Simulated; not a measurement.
# GeSiH5Cl3 at 2 levels of theory: results, times and hardware

GeSiH5Cl3 has 10 atoms, and is taken here as neutral and with spin multiplicity 1. A geometry optimisation at the PBE0-D4/def2-SVP level (129 basis functions) needed 19 s, on 4 threads of an Arm Neoverse V2. Every run below took under a minute.

Neighbour distances at the start: Ge–Cl 2.15 to 2.16 Å, Ge–Si 2.33 Å, Si–H 1.49 Å, H–H 0.72 Å. No bond of normal length joins GeSiH3Cl3 and H2, which come within 2.49 Å. Geometry optimisation, run with an electronic-structure code. Settings: def2-SVP (129 functions). PBE0-D4 took 19 s on 4 threads of an Arm Neoverse V2. Result: energy −3748.58790 hartree, dipole 2.73 D.

Neighbour distances at the start: Ge–Cl 2.15 to 2.16 Å, Ge–Si 2.34 Å, Si–H 1.47 to 1.48 Å, H–H 0.71 Å. No bond of normal length joins GeSiH3Cl3 and H2, which come within 2.49 Å. Geometry optimisation, run with an electronic-structure code. Settings: def2-SVP (129 functions). HF took 48 s on 2 threads of an Arm Neoverse V1. Result: energy −3745.02587 hartree, dipole 3.08 D.

The PBE0-D4 run was launched with `dft run input.yaml --threads 4 --pin off --max-ram 5120MiB --backend cpu --events-out ev --progress --plain --runs-dir out`.

Times are wall-clock times, each measured once on a host shared with other jobs, which makes it rough. The program was a development build of December 2026, and later builds may differ in speed. Unless noted, its times include a search for a lower state from other starts. Results belong to these settings; their convergence is not shown here.
